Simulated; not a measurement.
# The cost of calculations on CHFOZn

CHFOZn has 5 atoms, and is taken here as neutral and with spin multiplicity 1. A run at the r²SCAN-D4/def2-SVP level (78 basis functions) finished in 3.6 s, on 1 thread of an Arm Neoverse N1. Every run below took under ten seconds.

Neighbour distances: Zn–F 1.71 Å, Zn–C 2.15 Å, C–O 1.12 Å, Zn–H 1.45 Å. Single points, run with an electronic-structure code. Each one ran with 1 thread of an Arm Neoverse N1.
- r²SCAN-D4 (def2-SVP, 78 functions; no search from other starts): 3.6 s; energy −1992.61670 hartree
- HF (STO-3G, 34 functions): 2.7 s; energy −1966.99943 hartree

No cost ratio is given, since the runs differ in settings.

The r²SCAN-D4/def2-SVP run was launched with `dft run input.yaml --threads 1 --pin off --max-ram 2610MiB --events-out events.jsonl --progress --plain --runs-dir runs`.

Each time is the wall time of a single run on a host shared with other jobs, which makes it rough. The program was a development build of December 2026, and later builds may differ in speed. Unless noted, its times include a search for a lower state from other starts. The results hold for the settings shown, and need not be converged.
